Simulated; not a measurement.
# Si48C46Bi at 2 levels of theory: results, times and hardware

The system is a supercell of composition Si48C46Bi with a charge of −2 per cell. A run at the HSE06 level (95 atoms, 1×1×1 shifted k mesh) finished in 13 min, on 7 threads of an Arm Neoverse V2.

Starting cell: 95 atoms, edges of 9.234, 10.663 and 10.076 Å, angles of 90°, 10.44 Å³ per atom. Relaxation of the atoms, run with an electronic-structure code. Further output: populations. Settings: plane waves to 420 eV with PAW; a 1×1×1 shifted k mesh; spin-polarised; symmetry off. PBEsol took 5.0 min on 7 threads of an Arm Neoverse V2. Result: gap 0.16 eV, net moment 1.00 μB.

Cell: 95 atoms, edges of 9.234, 10.663 and 10.076 Å, angles of 90°, 10.44 Å³ per atom. Its atoms' positions may differ from those above. Single point with forces, populations and analysis of states, run with an electronic-structure code. Settings: plane waves to 420 eV with PAW; a 1×1×1 shifted k mesh; spin-polarised; symmetry off. HSE06 took 13 min on 7 threads of an Arm Neoverse V2. Result: largest force 0.382 eV/Å.

At one k point in this cell, the results of HSE06 may be off.

Times are wall-clock times, each measured once on a host shared with other jobs, which makes it rough. The program was a development build of December 2026, and later builds may differ in speed. With spin, its times can include a search for a lower state. Gaps lie between the cell's highest filled and lowest empty level on the k mesh. Results belong to these settings; their convergence is not shown here.
